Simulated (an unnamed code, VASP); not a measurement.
The cost of calculations on Pt2Se4

The system is a sheet of composition Pt2Se4. A run at the HSE06 level (6 atoms, 8×8×1 k mesh) took 18 min in the unnamed code, on 4 threads of an AMD EPYC 7R43 (Zen 3).

Cell: 6 atoms, edges of 3.727, 3.727 and 39.100 Å, angles of 90°, 90° and 120°. Single points with analysis of states, run with the unnamed code. Settings: no spin polarisation. Each one ran with 4 threads of an AMD EPYC 7R43 (Zen 3).

Method  Basis        k mesh   Gap (eV)  Wall time
PBE     PAW, 420 eV  12×12×1  0.26      17 s
r²SCAN  PAW, 500 eV  12×12×1  0.41      28 s
HSE06   PAW, 420 eV  8×8×1    0.75      18 min

No ratio to PBE is drawn for r²SCAN or HSE06, since the runs differ in settings.

The cell is the same as above. Single points with forces and stress, computed with VASP 6.6.1. Settings: no spin polarisation.

Method  Basis                 k mesh   Gap (eV)  Largest force (eV/Å)
PBE     PAW (Pt, Se), 400 eV  12×12×1  0.25      0.114
r²SCAN  PAW (Pt, Se), 440 eV  12×12×1  0.39      0.276
HSE06   PAW (Pt, Se), 400 eV  8×8×1    0.73      0.506

Another structure of this composition, at the start: 6 atoms, edges of 3.727, 3.727 and 25.650 Å, angles of 90°, 90° and 120°. Relaxations of the atoms and part of the cell, run with the unnamed code. Further output: fields on a grid. Settings: a 12×12×1 k mesh; no spin polarisation. Hardware for each run: 4 threads of an AMD EPYC 7R43 (Zen 3).

Method        Basis        Gap (eV)  Wall time
PBE-D3(BJ)    PAW, 420 eV  0.26      45 s
r²SCAN+rVV10  PAW, 500 eV  0.68      4.5 min

No cost ratio is given, since the runs differ in settings.

The HSE06 (unnamed code) run was launched with:
    dft run input.yaml --threads 4 --pin off --max-ram 14336MiB --backend cpu --events-out ev --progress --plain --runs-dir out

Each time is the wall time of a single run on a host shared with other jobs, which makes it rough. The times of the unnamed code are those of a development build of December 2026. Gaps are read on the k mesh, which can miss the band edges. The results hold for the settings shown, and need not be converged.
